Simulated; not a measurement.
# CH4GaNaSi: results and run times by method

CH4GaNaSi (SMILES C[SiH]1[Na-][Ga+]1) has 8 atoms, and is taken here as neutral and with spin multiplicity 3, which need not be its ground state. A run at the PBE0/def2-TZVPD level (205 basis functions) took 28 s, on 2 threads of an Arm Neoverse V2.

Neighbour distances include: Ga–Si 2.35 Å, Na–Ga 3.09 Å, Na–Si 2.91 Å, Si–C 1.91 Å. Single point, run with an electronic-structure code. Settings: def2-TZVPD (205 functions); unrestricted. PBE0 took 28 s on 2 threads of an Arm Neoverse V2. Result: energy −2416.57783 hartree.

Another geometry was used too. Neighbour distances include: Ga–Si 2.33 Å, Na–Ga 3.02 Å, Na–Si 2.94 Å, Si–C 1.92 Å. Single point, computed with an electronic-structure code. Settings: def2-SVP (99 functions); unrestricted; no search from other starts. r²SCAN-D4 took 5.4 s on 2 threads of an Arm Neoverse V2. Result: energy −2416.56392 hartree.

The PBE0/def2-TZVPD run was launched with `dft run input.yaml --threads 2 --pin off --max-ram 4350MiB --events-out events.jsonl --progress --plain --runs-dir runs`.

Each time is the wall time of a single run on a shared host, where other jobs can slow it. The times of the program are those of a development build of December 2026. Unless noted, its times include a search for a lower state from other starts. The results hold for the settings shown, and need not be converged.
